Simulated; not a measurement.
# How long does r²SCAN take for In2BiN?

The system is a crystal of composition In2BiN. A run at the r²SCAN level (8 atoms, 6×6×6 k mesh) took 84 s, on 2 threads of an Arm Neoverse N1. Every run below took under five minutes.

Cell: 8 atoms, space group I-42d, edges of 6.935 Å, angles of 129.2°, 129.2° and 74.7°, 24.38 Å³ per atom. Single points with forces, stress and bands on a path, computed with an electronic-structure code. Settings: a 6×6×6 k mesh; no spin polarisation. Each one ran with 2 threads of an Arm Neoverse N1.

| Method | Basis | Gap (eV) | Pressure (GPa) | Largest force (eV/Å) | Wall time |
| --- | --- | --- | --- | --- | --- |
| PBE | PAW, 420 eV | none | 2.3 | 0.055 | 33 s |
| r²SCAN | PAW, 500 eV | none | 0.0 | 0.001 | 84 s |

No ratio is drawn from the two times, since the runs differ in settings.

The r²SCAN run was launched with `dft run input.yaml --threads 2 --pin off --max-ram 3686MiB --backend cpu --events-out ev --progress --plain --runs-dir out`.

Each time is the wall time of a single run on a host shared with other jobs, which makes it rough. The times of the program are those of a development build of December 2026. Results belong to these settings; their convergence is not shown here.
